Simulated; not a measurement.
Li11: results and run times by method

Li11 has 11 atoms, and is taken here as neutral and with spin multiplicity 4, which need not be its ground state. A run at the PBE-QIDH/def2-TZVP level (154 basis functions) took 9.5 s, on 4 threads of an Arm Neoverse V2, building on an earlier run.

Neighbour distances: Li–Li 2.74 to 2.98 Å. Single points, run with an electronic-structure code. Settings: def2-TZVP (154 functions); unrestricted; no search from other starts; started from an earlier run. Each run used 4 threads of an Arm Neoverse V2.

Method    Energy (hartree)  Wall time  Notes
PBE       −82.48208         3.3 s
r²SCAN    −82.66924         11 s
HF        −81.91757         4.8 s
LC-ωPBE   −82.54913         18 s
PBE0      −82.52351         4.6 s
ωB97X-V   −82.62773         51 s
PBE-QIDH  −82.53421         9.5 s      no frozen orbitals

No ratio to PBE is drawn for the higher levels, because of a start from an earlier run. ⟨S²⟩ of the unrestricted determinant reaches 4.46, against 3.75 for a pure spin state.

The PBE-QIDH run was launched with:
    dft run in.yaml --threads 4 --pin off --events-out ev --progress --plain --max-ram 3916MiB

Times are wall-clock times, each measured once on a host shared with other jobs, which makes it rough. The times of the program are those of a development build of December 2026. Results belong to these settings; their convergence is not shown here.
